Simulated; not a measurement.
# The cost of calculations on MgBeH

MgBeH has 3 atoms, and is taken here as neutral and with spin multiplicity 4, which need not be its ground state. A run at the CCSD(T)/def2-QZVPP level (129 basis functions) needed 7.5 s, on 4 threads of an Intel Xeon at 2.6 GHz. Every run below took under a minute.

Neighbour distances: Mg–Be 2.58 Å, Mg–H 1.72 Å. Single points, computed with an electronic-structure code. Settings: def2-QZVPP (129 functions); unrestricted.

| Method | Energy (hartree) | Correlation energy (hartree) | Wall time | Hardware | Notes |
| --- | --- | --- | --- | --- | --- |
| BLYP | −215.22668 | – | 11 s | 1 thread, Intel Xeon at 2.6 GHz |  |
| PBE | −215.07525 | – | 8.0 s | 1 thread, Intel Xeon at 2.6 GHz |  |
| B97M-V | −215.20792 | – | 28 s | 1 thread, Intel Xeon at 2.6 GHz |  |
| r²SCAN | −215.20108 | – | 13 s | 1 thread, Intel Xeon at 2.6 GHz |  |
| HF | −214.68505 | – | 4.2 s | 1 thread, Intel Xeon at 2.6 GHz |  |
| B3LYP | −215.25717 | – | 6.0 s | 1 thread, Intel Xeon at 2.6 GHz |  |
| PBE0 | −215.09938 | – | 4.2 s | 1 thread, Intel Xeon at 2.6 GHz |  |
| ωB97M-V | −215.18479 | – | 10 s | 1 thread, Intel Xeon at 2.6 GHz |  |
| B2PLYP | −215.08837 | – | 4.9 s | 1 thread, Intel Xeon at 2.6 GHz | 6 frozen orbitals |
| CCSD(T) | −214.74224 | −0.05719 | 7.5 s | 4 threads, Intel Xeon at 2.6 GHz | 6 frozen orbitals |

No ratio to PBE is drawn for the higher levels, because of different hardware or searches for a lower state.

The CCSD(T) run was launched with `dft run in.yaml --threads 4 --pin off --events-out ev --progress --plain --max-ram 9574MiB`.

Each time is the wall time of a single run on a host shared with other jobs, which makes it rough. The times of the program are those of a development build of December 2026. Unless noted, its times include a search for a lower state from other starts. The results hold for the settings shown, and need not be converged.
